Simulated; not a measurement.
# Timings for SnSi: PBEsol and r²SCAN

The system is a crystal of composition SnSi. A relaxation of cell and atoms at the r²SCAN level (4 atoms, 6×6×6 k mesh) took 81 s, on 1 thread of an Arm Neoverse V2.

Starting cell: 4 atoms, space group Cmcm, edges of 5.363, 5.363 and 3.535 Å, angles of 90°, 90° and 133.8°, 18.35 Å³ per atom. Relaxation of cell and atoms, run with an electronic-structure code. Settings: plane waves to 500 eV with PAW; a 6×6×6 k mesh; no spin polarisation. r²SCAN took 81 s on 1 thread of an Arm Neoverse V2. Result: relaxed volume 22.03 Å³/atom, no gap.

Starting cell: 4 atoms, space group Cmcm, edges of 5.325, 5.325 and 3.490 Å, angles of 90°, 90° and 134.3°, 17.72 Å³ per atom. Relaxation of cell and atoms, computed with an electronic-structure code. Settings: plane waves to 420 eV with PAW; a 6×6×6 k mesh; no spin polarisation. PBEsol took 38 s on 1 thread of an Arm Neoverse V1. Result: relaxed volume 21.33 Å³/atom, no gap.

The r²SCAN run was launched with `dft run input.yaml --threads 1 --pin off --max-ram 2560MiB --backend cpu --events-out ev --progress --plain --runs-dir out`.

Times are wall-clock times, each measured once on a host shared with other jobs, which makes it rough. The program was a development build of December 2026, and later builds may differ in speed. The results hold for the settings shown, and need not be converged.
